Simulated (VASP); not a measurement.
# What PBE and LAK cost for ZrB2C2

The system is a crystal of composition ZrB2C2. A run at the LAK level (5 atoms, 11×11×11 k mesh) needed 33 min in VASP, with 1 MPI rank on an Intel Xeon 6975P-C (Granite Rapids).

Cell: 5 atoms, space group I4/mmm, edges of 5.238 Å, angles of 140.7°, 140.7° and 56.7°, 11.42 Å³ per atom. Single points with forces and stress, computed with VASP 6.6.1. Settings: plane waves to 520 eV with PAW (B, C, Zr_sv); an 11×11×11 k mesh. Each run used 1 MPI rank on an Intel Xeon 6975P-C (Granite Rapids).

| Method | Gap (eV) | Pressure (GPa) | Largest force (eV/Å) | Wall time | Notes |
| --- | --- | --- | --- | --- | --- |
| PBE | none | −33.1 | 1.168 | 2.8 min | no spin polarisation |
| LAK | none | −32.5 | 1.258 | 33 min | spin-polarised; also bands on a path and populations |

No cost ratio is given, since the runs differ in settings. The forces show that the atoms are well away from equilibrium.

The LAK run was launched with `mpirun -np 1 vasp_std > vasp.out`.

Times are wall-clock times, each measured once on a host shared with other jobs, which makes it rough. The results hold for the settings shown, and need not be converged.
